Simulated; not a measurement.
# Hf3 at 9 levels of theory: results, times and hardware

Hf3 has 3 atoms, and is taken here with a charge of +1 and with spin multiplicity 2. A run at the CCSD(T)/def2-TZVP level (120 basis functions) took 26 s, on 4 threads of an Arm Neoverse V1, building on an earlier run.

Neighbour distances: Hf–Hf 2.73 Å. Single points, computed with an electronic-structure code. Settings: def2-TZVP (120 functions); unrestricted; core potential; started from an earlier run. Hardware for each run: 4 threads of an Arm Neoverse V1.

| Method | Energy (hartree) | Correlation energy (hartree) | Wall time | Notes |
| --- | --- | --- | --- | --- |
| LDA | −143.28095 | – | 6.0 s | no search from other starts |
| PBE-D4 | −143.68181 | – | 16 s | no search from other starts |
| B97M-V | −143.59072 | – | 82 s | no search from other starts |
| r²SCAN-D4 | −143.63995 | – | 24 s | no search from other starts |
| B3LYP-D4 | −143.63640 | – | 11 s | no search from other starts |
| PBE0-D4 | −143.54749 | – | 34 s | also forces |
| ωB97M-V | −143.31099 | – | 54 s | no search from other starts |
| RPA@PBE | −143.11037 | −1.26010 | 16 s | no frozen orbitals; no search from other starts |
| CCSD(T) | −142.80920 | −0.85634 | 26 s | no frozen orbitals; no search from other starts |

No ratio to PBE-D4 is drawn for the higher levels, because of different settings or a start from an earlier run. ⟨S²⟩ of the unrestricted determinant reaches 2.90, against 0.75 for a pure spin state. The T1 diagnostic reaches 0.099, so coupled cluster is less dependable here than usual.

The CCSD(T) run was launched with `dft run in.yaml --threads 4 --pin off --events-out ev --progress --plain --max-ram 3916MiB`.

Times are wall-clock times, each measured once on a host shared with other jobs, which makes it rough. The times of the program are those of a development build of December 2026. Unless noted, its times include a search for a lower state from other starts. Results belong to these settings; their convergence is not shown here.
